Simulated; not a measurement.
# C4H11BGe: results and run times by method

C4H11BGe (SMILES B[C]1([GeH3])CCC1) has 17 atoms, and is taken here as neutral and with spin multiplicity 1. A run at the CCSD(T)/def2-SVP level (157 basis functions) needed 2.1 min, on 2 threads of an Intel Xeon at 2.5 GHz (Skylake/Cascade Lake). Every run below took under five minutes.

Neighbour distances include: Ge–C 2.02 Å, C–C 1.55 to 1.56 Å, B–C 1.53 Å, Ge–H 1.54 Å. Single points, computed with an electronic-structure code. Each run used 2 threads of an Intel Xeon at 2.5 GHz (Skylake/Cascade Lake).

| Method | Basis | Energy (hartree) | Correlation energy (hartree) | HOMO–LUMO gap (eV) | Dipole (D) | Wall time | Notes |
| --- | --- | --- | --- | --- | --- | --- | --- |
| PBE0 | def2-SVPD (226 functions) | −2259.96204 | – | 6.53 | 1.28 | 25 s | also forces |
| MP2 | def2-TZVPP (357 functions) | −2258.98260 | −1.05574 | – | – | 45 s | 14 frozen orbitals |
| CCSD(T) | def2-SVP (157 functions) | −2258.45398 | −0.98528 | – | – | 2.1 min | 14 frozen orbitals |

No ratio to PBE0/def2-SVPD is drawn for MP2/def2-TZVPP or CCSD(T)/def2-SVP, since the runs differ in settings.

Another geometry was used too. Neighbour distances include: Ge–C 2.01 Å, C–C 1.53 to 1.54 Å, B–C 1.54 Å, Ge–H 1.50 to 1.51 Å. Single point, computed with an electronic-structure code. Settings: def2-SVP (157 functions); no search from other starts. r²SCAN-D4 took 6.3 s on 2 threads of an Intel Xeon at 2.5 GHz (Skylake/Cascade Lake). Result: energy −2260.31272 hartree, HOMO–LUMO gap 4.93 eV.

The CCSD(T)/def2-SVP run was launched with `dft run input.yaml --threads 2 --pin off --max-ram 5220MiB --events-out events.jsonl --progress --plain --runs-dir runs`.

Each time is the wall time of a single run on a host shared with other jobs, which makes it rough. The times of the program are those of a development build of December 2026. Unless noted, its times include a search for a lower state from other starts. The results hold for the settings shown, and need not be converged.
